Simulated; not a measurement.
# KYb2: results and run times by method

The system is a crystal of composition KYb2. A run at the r²SCAN level (6 atoms, 12×12×2 k mesh) took 4.5 min, on 1 thread of an Arm Neoverse V1. Every run below took under ten minutes.

Starting cell: 6 atoms, space group P6_3mc, edges of 4.065, 4.065 and 12.810 Å, angles of 90°, 90° and 120°, 30.56 Å³ per atom. Relaxation of cell and atoms, computed with an electronic-structure code. Settings: plane waves to 420 eV with PAW; a 5×5×2 k mesh; no spin polarisation. PBE took 6.3 min on 1 thread of an Arm Neoverse V1. Result: relaxed volume 44.56 Å³/atom, no gap.

Another cell: 6 atoms, space group P6_3mc, edges of 3.894, 3.894 and 20.653 Å, angles of 90°, 90° and 120°, 45.20 Å³ per atom. Single point with forces and stress, computed with an electronic-structure code. Settings: plane waves to 500 eV with PAW; a 12×12×2 k mesh; no spin polarisation. r²SCAN took 4.5 min on 1 thread of an Arm Neoverse V1. Result: no gap, pressure −0.1 GPa.

The r²SCAN run was launched with `dft run input.yaml --threads 1 --pin off --max-ram 2560MiB --backend cpu --events-out ev --progress --plain --runs-dir out`.

Times are wall-clock times, each measured once on a host shared with other jobs, which makes it rough. The times of the program are those of a development build of December 2026. The results hold for the settings shown, and need not be converged.
